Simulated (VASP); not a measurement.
# How long does r²SCAN take for KUO3?

The system is a crystal of composition KUO3. A run at the r²SCAN level (5 atoms, 8×8×8 k mesh) needed 19 min in VASP, with 1 MPI rank on an Intel Xeon Platinum 8375C (Ice Lake).

Cell: 5 atoms, space group Pm-3m, edges of 4.331 Å, angles of 90°, 16.25 Å³ per atom. Single points, computed with VASP 6.6.1. Settings: an 8×8×8 k mesh. Each run used 1 MPI rank on an Intel Xeon Platinum 8375C (Ice Lake).

| Method | Basis | Gap (eV) | Pressure (GPa) | Net moment (μB) | Wall time | Notes |
| --- | --- | --- | --- | --- | --- | --- |
| PBE | PAW (K_sv, O, U), 600 eV | none | −0.6 | – | 82 s | no spin polarisation; also fields on a grid |
| r²SCAN | PAW (K_sv, O, U), 800 eV | 1.28 | −2.9 | 1.00 | 19 min | spin-polarised; also populations |

No cost ratio is given, since the runs differ in settings. The time of r²SCAN includes a first step with PBE, which took 6.2 min.

Each step of the r²SCAN run was launched with `mpirun -np 1 vasp_std > vasp.out`.

Each time is the wall time of a single run on a host shared with other jobs, which makes it rough. Gaps are read on the k mesh, which can miss the band edges. Some runs may not have reached the lowest state. The results hold for the settings shown, and need not be converged.
